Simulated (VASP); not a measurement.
Timings for Co: PBE, r²SCAN and more

The system is a crystal of composition Co. A run at the r²SCAN level (4 atoms, 6×6×6 k mesh) took 11 min in VASP, with 1 MPI rank on an AMD EPYC 9R45 (Zen 5).

Cell: 4 atoms, space group Cmce, edges of 4.632, 4.632 and 3.686 Å, angles of 90°, 90° and 145°, 11.34 Å³ per atom. Single points with forces, stress and populations, run with VASP 6.6.1. Settings: a 6×6×6 k mesh; spin-polarised.

Method  Basis             Gap (eV)  Pressure (GPa)  Largest force (eV/Å)  Net moment (μB)  Wall time  Hardware
PBE     PAW (Co), 520 eV  none      85.4            10.475                3.69             80 s       1 MPI rank, Intel Xeon 6975P-C (Granite Rapids)
PBEsol  PAW (Co), 600 eV  none      75.1            9.934                 3.60             7.3 min    1 MPI rank, AMD EPYC 7R13 (Zen 3)
r²SCAN  PAW (Co), 520 eV  none      90.9            11.279                6.62             11 min     1 MPI rank, AMD EPYC 9R45 (Zen 5)

No ratio to PBE is drawn for r²SCAN, since the runs differ in hardware and settings. The forces show that the atoms are well away from equilibrium. The time of r²SCAN includes a first step with PBE, which took 88 s.

Each step of the r²SCAN run was launched with:
    mpirun -np 1 vasp_std > vasp.out

Times are wall-clock times, each measured once on a host shared with other jobs, which makes it rough. Results belong to these settings; their convergence is not shown here.
